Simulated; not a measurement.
# The cost of calculations on K3H3

K3H3 has 6 atoms, and is taken here with a charge of +1 and with spin multiplicity 2. A run at the CCSD(T)/def2-TZVPP level (141 basis functions) needed 53 s, on 4 threads of an Arm Neoverse V2, building on an earlier run. Every run below took under a minute.

Neighbour distances: K–K 4.32 Å, K–H 2.46 Å. Single points, run with an electronic-structure code. Settings: unrestricted. Each one ran with 4 threads of an Arm Neoverse V2.

| Method | Basis | Energy (hartree) | Correlation energy (hartree) | Wall time | Notes |
| --- | --- | --- | --- | --- | --- |
| PBE-D4 | def2-TZVP (117 functions) | −1800.65468 | – | 2.3 s | no search from other starts; started from an earlier run |
| r²SCAN-D4 | def2-TZVP (117 functions) | −1801.20340 | – | 6.5 s | no search from other starts; started from an earlier run |
| PBE0-D4 | def2-TZVP (117 functions) | −1800.78924 | – | 12 s |  |
| CCSD(T) | def2-TZVPP (141 functions) | −1799.53496 | −0.58303 | 53 s | 15 frozen orbitals; no search from other starts; started from an earlier run |

No ratio to PBE-D4/def2-TZVP is drawn for r²SCAN-D4/def2-TZVP, PBE0-D4/def2-TZVP or CCSD(T)/def2-TZVPP, because of different settings or a start from an earlier run.

The CCSD(T)/def2-TZVPP run was launched with `dft run in.yaml --threads 4 --pin off --events-out ev --progress --plain --max-ram 3916MiB`.

Times are wall-clock times, each measured once on a host shared with other jobs, which makes it rough. The times of the program are those of a development build of December 2026. Unless noted, its times include a search for a lower state from other starts. The results hold for the settings shown, and need not be converged.
